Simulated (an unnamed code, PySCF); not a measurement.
# How long does CCSD(T) take for C3H7GeNO?

C3H7GeNO (SMILES CC[O][GeH2][C]#N) has 13 atoms, and is taken here as neutral and with spin multiplicity 1. A run at the CCSD(T)/def2-SVP level (137 basis functions) needed 23 s in the unnamed code, on 4 threads of an Arm Neoverse V2.

Neighbour distances include: Ge–O 1.77 Å, Ge–C 1.94 Å, C–O 1.43 Å, C–N 1.16 Å. Single points, run with the unnamed code. Each one ran with 4 threads of an Arm Neoverse V2.
- MP2 (def2-TZVPP, 301 functions; 14 frozen orbitals): 6.6 s; energy −2323.64450 hartree, correlation energy −1.17777 hartree
- CCSD(T) (def2-SVP, 137 functions; 14 frozen orbitals): 23 s; energy −2322.96173 hartree, correlation energy −1.05086 hartree

No cost ratio is given, since the runs differ in settings.

Another geometry was used too. Neighbour distances include: Ge–O 1.73 Å, Ge–C 1.93 Å, C–O 1.42 Å, C–N 1.14 Å. TDDFT calculation with polarisability and fields on a grid, run with PySCF 2.14.0 (with in-house routines). Settings: def2-SVPD (197 functions); density fitting; PBE0 (6 singlets and 2 triplets). Result: lowest singlet excitation 6.17 eV, HOMO–LUMO gap 7.54 eV.

Another geometry was used too. Neighbour distances include: Ge–O 1.74 Å, Ge–C 1.91 Å, C–O 1.42 Å, C–N 1.14 Å. Single point, computed with the unnamed code. Settings: def2-SVP (137 functions); no search from other starts. r²SCAN-D4 took 1.6 s on 4 threads of an Arm Neoverse V2. Result: energy −2324.89882 hartree.

The CCSD(T)/def2-SVP run was launched with `dft run input.yaml --threads 4 --pin off --max-ram 7830MiB --events-out events.jsonl --progress --plain --runs-dir runs`.

Times are wall-clock times, each measured once on a shared host, where other jobs can slow it. The unnamed code was a development build of December 2026, and later builds may differ in speed. Unless noted, its times include a search for a lower state from other starts. The results hold for the settings shown, and need not be converged.
